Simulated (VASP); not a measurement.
What PBE and r²SCAN cost for CsRh2

The system is a crystal of composition CsRh2. A run at the r²SCAN level (3 atoms, 10×10×16 k mesh) took 37 min in VASP, with 1 MPI rank on an AMD EPYC (Zen 5).

Cell: 3 atoms, space group Cmmm, edges of 6.713, 6.713 and 3.083 Å, angles of 90°, 90° and 139.2°, 30.28 Å³ per atom. Single points with forces and stress, computed with VASP 6.6.1. Settings: a 10×10×16 k mesh; no spin polarisation.

Method  Basis                       Gap (eV)  Pressure (GPa)  Wall time  Hardware
PBE     PAW (Cs_sv, Rh_pv), 520 eV  none      0.2             5.1 min    1 MPI rank, Intel Xeon 6975P-C (Granite Rapids)
r²SCAN  PAW (Cs_sv, Rh_pv), 550 eV  none      −1.3            37 min     1 MPI rank, AMD EPYC (Zen 5)

No cost ratio is given, since the runs differ in hardware and settings. The time of r²SCAN includes a first step with PBE, which took 9.1 min.

Each step of the r²SCAN run was launched with:
    mpirun -np 1 vasp_std > vasp.out

Each time is the wall time of a single run on a host shared with other jobs, which makes it rough. Results belong to these settings; their convergence is not shown here.
